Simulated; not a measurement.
# The cost of calculations on C5H6BF

C5H6BF (SMILES CC1=CC=C(F)B1) has 13 atoms, and is taken here as neutral and with spin multiplicity 1. A run at the r²SCAN-D4/def2-SVP level (128 basis functions) finished in 2.8 s, on 2 threads of an Intel Xeon Platinum 8259CL (Cascade Lake).

Neighbour distances include: C–F 1.35 Å, C–C 1.34 to 1.49 Å, B–C 1.57 to 1.58 Å, C–H 1.08 to 1.09 Å. Single points, computed with an electronic-structure code. Each run used 2 threads of an Intel Xeon Platinum 8259CL (Cascade Lake).

| Method | Basis | Energy (hartree) | HOMO–LUMO gap (eV) | Wall time | Notes |
| --- | --- | --- | --- | --- | --- |
| r²SCAN-D4 | def2-SVP (128 functions) | −318.34423 | 1.44 | 2.8 s | no search from other starts |
| HF | STO-3G (41 functions) | −312.86093 | – | 0.36 s |  |

No ratio is drawn from the two times, since the runs differ in settings.

The r²SCAN-D4/def2-SVP run was launched with `dft run input.yaml --threads 2 --pin off --max-ram 5220MiB --events-out events.jsonl --progress --plain --runs-dir runs`.

Times are wall-clock times, each measured once on a host shared with other jobs, which makes it rough. The times of the program are those of a development build of December 2026. Unless noted, its times include a search for a lower state from other starts. Results belong to these settings; their convergence is not shown here.
